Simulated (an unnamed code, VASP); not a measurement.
# What r²SCAN cost for PbSnO2

The system is a crystal of composition PbSnO2. A relaxation of cell and atoms at the r²SCAN+rVV10 level (8 atoms, 12×12×2 k mesh) needed 52 s in the unnamed code, on 4 threads of an Arm Neoverse V1.

Starting cell: 8 atoms, space group P6_3/mmc, edges of 3.530, 3.530 and 12.259 Å, angles of 90°, 90° and 120°, 16.54 Å³ per atom. Relaxation of cell and atoms, computed with the unnamed code. Further output: fields on a grid. Settings: plane waves to 500 eV with PAW; a 12×12×2 k mesh; no spin polarisation. r²SCAN+rVV10 took 52 s on 4 threads of an Arm Neoverse V1. Result: relaxed volume 16.66 Å³/atom, gap 0.18 eV.

Starting cell: 8 atoms, space group P6_3/mmc, edges of 3.619, 3.619 and 12.285 Å, angles of 90°, 90° and 120°, 17.42 Å³ per atom. Relaxation of cell and atoms, run with VASP 6.6.1. Settings: plane waves to 600 eV with PAW (O, Pb_d, Sn_d); a 12×12×4 k mesh; no spin polarisation; PBE, with 1 MPI rank on an AMD EPYC (Zen 5). Result: relaxed volume 17.34 Å³/atom, gap 0.09 eV.

The r²SCAN+rVV10 run was launched with `dft run input.yaml --threads 4 --pin off --max-ram 4608MiB --backend cpu --events-out ev --progress --plain --runs-dir out`.

Each time is the wall time of a single run on a host shared with other jobs, which makes it rough. The unnamed code was a development build of December 2026, and later builds may differ in speed. Gaps are read on the k mesh, which can miss the band edges. Results belong to these settings; their convergence is not shown here.
